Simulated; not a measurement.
# Timings for ScAsSe4: PBE and r²SCAN

The system is a periodic cell of composition ScAsSe4. A run at the r²SCAN level (6 atoms, 8×6×4 k mesh) took 6.9 min, on 1 thread of an Intel Xeon 6975P-C (Granite Rapids). Every run below took under ten minutes.

Cell: 6 atoms, edges of 3.793, 6.405 and 7.576 Å, angles of 108.2°, 104.5° and 90.3°, 28.09 Å³ per atom. Single points, run with an electronic-structure code. Settings: an 8×6×4 k mesh; no spin polarisation. Each one ran with 1 thread of an Intel Xeon 6975P-C (Granite Rapids).

| Method | Basis | Gap (eV) | Pressure (GPa) | Largest force (eV/Å) | Wall time | Notes |
| --- | --- | --- | --- | --- | --- | --- |
| PBE | PAW, 420 eV | 0.81 | – | – | 46 s | started from an earlier run; also analysis of states |
| r²SCAN | PAW, 500 eV | 1.04 | −1.1 | 0.311 | 6.9 min | also forces, stress, bands on a path, DOS, Bader charges, populations and fields on a grid |

No ratio is drawn from the two times, since the runs differ in settings.

The r²SCAN run was launched with `dft run input.yaml --threads 1 --pin off --max-ram 2560MiB --backend cpu --events-out ev --progress --plain --runs-dir out`.

Times are wall-clock times, each measured once on a shared host, where other jobs can slow it. The program was a development build of December 2026, and later builds may differ in speed. Gaps are read on the k mesh, which can miss the band edges. The results hold for the settings shown, and need not be converged.
